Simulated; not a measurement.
# C2H2LiNaSi: results and run times by method

C2H2LiNaSi has 7 atoms, and is taken here as neutral and with spin multiplicity 3, which need not be its ground state. A run at the PBE0/def2-TZVPD level (187 basis functions) finished in 21 s, on 2 threads of an Arm Neoverse V2.

Neighbour distances include: Si–C 1.88 Å, Na–C 2.31 to 2.43 Å, Li–Si 2.54 Å, C–C 1.27 Å. Single point, computed with an electronic-structure code. Settings: def2-TZVPD (187 functions); unrestricted. PBE0 took 21 s on 2 threads of an Arm Neoverse V2. Result: energy −536.26944 hartree.

Another geometry was used too. Neighbour distances include: Si–C 1.91 Å, Na–C 2.19 to 2.40 Å, Li–Si 2.44 Å, C–C 1.24 Å. Single point, computed with an electronic-structure code. Settings: def2-SVP (80 functions); unrestricted; no search from other starts. r²SCAN-D4 took 3.3 s on 2 threads of an Arm Neoverse V2. Result: energy −536.23599 hartree.

The PBE0/def2-TZVPD run was launched with `dft run input.yaml --threads 2 --pin off --max-ram 4350MiB --events-out events.jsonl --progress --plain --runs-dir runs`.

Times are wall-clock times, each measured once on a shared host, where other jobs can slow it. The program was a development build of December 2026, and later builds may differ in speed. Unless noted, its times include a search for a lower state from other starts. Results belong to these settings; their convergence is not shown here.
